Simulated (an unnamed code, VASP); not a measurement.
# Li8TiS6: results and run times by method

The system is a periodic cell of composition Li8TiS6. A run at the r²SCAN level (30 atoms, 5×5×2 k mesh) needed 2.4 min in the unnamed code, on 1 thread of an Arm Neoverse V2.

Cell: 30 atoms, space group P6_3cm, edges of 6.852, 6.852 and 13.335 Å, angles of 90°, 90° and 120°, 18.07 Å³ per atom. Single points with forces, stress, populations and field gradients, computed with the unnamed code. Settings: a 5×5×2 k mesh; no spin polarisation. Each run used 1 thread of an Arm Neoverse V2.

| Method | Basis | Gap (eV) | Pressure (GPa) | Largest force (eV/Å) | Wall time |
| --- | --- | --- | --- | --- | --- |
| PBE | PAW, 420 eV | 2.36 | 0.7 | 0.078 | 71 s |
| r²SCAN | PAW, 500 eV | 2.65 | 0.2 | 0.033 | 2.4 min |

No ratio is drawn from the two times, since the runs differ in settings.

The cell is the same as above. Single point with forces, stress and field gradients, run with VASP 6.6.1. Settings: plane waves to 520 eV with PAW (Li_sv, S, Ti_sv); a 5×5×2 k mesh; no spin polarisation. r²SCAN result: gap 2.67 eV, largest force 0.065 eV/Å.

The r²SCAN (unnamed code) run was launched with `dft run input.yaml --threads 1 --pin off --max-ram 2560MiB --backend cpu --events-out ev --progress --plain --runs-dir out`.

Times are wall-clock times, each measured once on a host shared with other jobs, which makes it rough. The times of the unnamed code are those of a development build of December 2026. Gaps are read on the k mesh, which can miss the band edges. Results belong to these settings; their convergence is not shown here.
